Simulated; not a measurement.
# Timings for CH3NS: r²SCAN and PBE0

CH3NS (SMILES NC=S) has 6 atoms, and is taken here as neutral and with spin multiplicity 3, which need not be its ground state. A run at the PBE0/def2-TZVPD level (147 basis functions) needed 16 s, on 1 thread of an Arm Neoverse V2.

Neighbour distances: C–S 1.65 Å, C–N 1.36 Å, N–H 1.02 Å, C–H 1.11 Å. Single point, run with an electronic-structure code. Settings: def2-TZVPD (147 functions); unrestricted. PBE0 took 16 s on 1 thread of an Arm Neoverse V2. Result: energy −492.54295 hartree.

Another geometry was used too. Neighbour distances: C–S 1.63 Å, C–N 1.34 Å, N–H 1.01 Å, C–H 1.09 Å. Single point, computed with an electronic-structure code. Settings: def2-SVP (61 functions); unrestricted; no search from other starts. r²SCAN-D4 took 3.9 s on 1 thread of an Arm Neoverse V2. Result: energy −492.45652 hartree.

The PBE0/def2-TZVPD run was launched with `dft run input.yaml --threads 1 --pin off --max-ram 2610MiB --events-out events.jsonl --progress --plain --runs-dir runs`.

Times are wall-clock times, each measured once on a shared host, where other jobs can slow it. The program was a development build of December 2026, and later builds may differ in speed. Unless noted, its times include a search for a lower state from other starts. The results hold for the settings shown, and need not be converged.
